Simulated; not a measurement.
# How long does PBE0 take for B3SiH7S?

B3SiH7S has 12 atoms, and is taken here as neutral and with spin multiplicity 3, which need not be its ground state. A run at the PBE0/def2-SVPD level (167 basis functions) finished in 6.3 s, on 2 threads of an AMD EPYC 9R45 (Zen 5). Every run below took under ten seconds.

Neighbour distances include: Si–S 2.17 Å, B–S 1.81 Å, B–Si 2.14 to 2.16 Å, B–B 1.72 to 1.75 Å. Single point, computed with an electronic-structure code. Settings: def2-SVPD (167 functions); unrestricted. PBE0 took 6.3 s on 2 threads of an AMD EPYC 9R45 (Zen 5). Result: energy −765.67906 hartree.

Another geometry was used too. Neighbour distances include: Si–S 2.20 Å, B–S 1.78 Å, B–Si 2.03 to 2.27 Å, B–B 1.65 to 1.88 Å. Single point, run with an electronic-structure code. Settings: def2-SVP (113 functions); unrestricted; no search from other starts. r²SCAN-D4 took 1.9 s on 2 threads of an AMD EPYC 9R45 (Zen 5). Result: energy −765.93416 hartree.

The PBE0/def2-SVPD run was launched with `dft run input.yaml --threads 2 --pin off --max-ram 4350MiB --events-out events.jsonl --progress --plain --runs-dir runs`.

Times are wall-clock times, each measured once on a host shared with other jobs, which makes it rough. The times of the program are those of a development build of December 2026. Unless noted, its times include a search for a lower state from other starts. Results belong to these settings; their convergence is not shown here.
